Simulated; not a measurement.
# How long does r²SCAN take for C4H7ClGe?

C4H7ClGe (SMILES CC#C[CH2][GeH2][Cl]) has 13 atoms, and is taken here as neutral and with spin multiplicity 1. A run at the r²SCAN-D4/def2-SVP level (141 basis functions) needed 2.2 s, on 4 threads of an Arm Neoverse V1.

Neighbour distances include: Ge–Cl 2.11 Å, Ge–C 2.00 Å, C–C 1.20 to 1.45 Å, Ge–H 1.51 Å. Single points, computed with an electronic-structure code. Each one ran with 4 threads of an Arm Neoverse V1.

| Method | Basis | Energy (hartree) | Wall time | Notes |
| --- | --- | --- | --- | --- |
| r²SCAN-D4 | def2-SVP (141 functions) | −2693.16917 | 2.2 s | no search from other starts |
| HF | STO-3G (54 functions) | −2660.04043 | 0.26 s |  |

No ratio is drawn from the two times, since the runs differ in settings.

The r²SCAN-D4/def2-SVP run was launched with `dft run input.yaml --threads 4 --pin off --max-ram 7830MiB --events-out events.jsonl --progress --plain --runs-dir runs`.

Times are wall-clock times, each measured once on a shared host, where other jobs can slow it. The program was a development build of December 2026, and later builds may differ in speed. Unless noted, its times include a search for a lower state from other starts. The results hold for the settings shown, and need not be converged.
